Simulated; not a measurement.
# The cost of calculations on AlN2H3

AlN2H3 (SMILES [NH-][Al+][NH2]) has 6 atoms, and is taken here as neutral and with spin multiplicity 1. A run at the CCSD(T)/def2-TZVPP level (146 basis functions) needed 9.6 s, on 2 threads of an Arm Neoverse V2. Every run below took under ten seconds.

Neighbour distances: Al–N 1.67 to 1.76 Å, N–H 1.01 Å. Single points, run with an electronic-structure code. Hardware for each run: 2 threads of an Arm Neoverse V2.
- PBE0 (def2-TZVPD, 144 functions; also forces): 1.6 s; energy −353.53490 hartree, HOMO–LUMO gap 4.41 eV, dipole 4.54 D
- CCSD(T) (def2-TZVPP, 146 functions; 7 frozen orbitals): 9.6 s; energy −353.13565 hartree, correlation energy −0.54277 hartree

No ratio is drawn from the two times, since the runs differ in settings.

Another geometry was used too. Neighbour distances: Al–N 1.70 to 1.79 Å, N–H 1.02 Å. Single point, run with an electronic-structure code. Settings: def2-SVP (61 functions); no search from other starts. r²SCAN-D4 took 0.74 s on 2 threads of an Arm Neoverse V2. Result: energy −353.45689 hartree.

The CCSD(T)/def2-TZVPP run was launched with `dft run input.yaml --threads 2 --pin off --max-ram 4350MiB --events-out events.jsonl --progress --plain --runs-dir runs`.

Each time is the wall time of a single run on a host shared with other jobs, which makes it rough. The program was a development build of December 2026, and later builds may differ in speed. Unless noted, its times include a search for a lower state from other starts. The results hold for the settings shown, and need not be converged.
